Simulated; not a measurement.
# Timings for GaGeHSF: r²SCAN, CCSD(T) and more

GaGeHSF has 5 atoms, and is taken here with a charge of +1 and with spin multiplicity 1. A run at the CCSD(T)/def2-SVP level (101 basis functions) finished in 14 s, on 1 thread of an Intel Xeon Platinum 8259CL (Cascade Lake).

Neighbour distances: Ge–S 2.42 Å, Ga–S 2.61 Å, Ge–F 1.74 Å, S–H 1.36 Å. Single points, computed with an electronic-structure code. Hardware for each run: 1 thread of an Intel Xeon Platinum 8259CL (Cascade Lake).

| Method | Basis | Energy (hartree) | Correlation energy (hartree) | Wall time | Notes |
| --- | --- | --- | --- | --- | --- |
| MP2 | def2-TZVPP (183 functions) | −4496.91591 | −0.83237 | 9.3 s | 24 frozen orbitals |
| CCSD(T) | def2-SVP (101 functions) | −4496.03632 | −0.73426 | 14 s | 24 frozen orbitals |

No cost ratio is given, since the runs differ in settings.

Another geometry was used too. Neighbour distances: Ge–S 2.38 Å, Ga–S 2.68 Å, Ge–F 1.78 Å, S–H 1.33 Å. Single point, computed with an electronic-structure code. Settings: def2-SVP (101 functions); no search from other starts. r²SCAN-D4 took 2.6 s on 1 thread of an Intel Xeon Platinum 8259CL (Cascade Lake). Result: energy −4499.52438 hartree, HOMO–LUMO gap 3.86 eV.

The CCSD(T)/def2-SVP run was launched with `dft run input.yaml --threads 1 --pin off --max-ram 2610MiB --events-out events.jsonl --progress --plain --runs-dir runs`.

Times are wall-clock times, each measured once on a host shared with other jobs, which makes it rough. The program was a development build of December 2026, and later builds may differ in speed. Unless noted, its times include a search for a lower state from other starts. The results hold for the settings shown, and need not be converged.
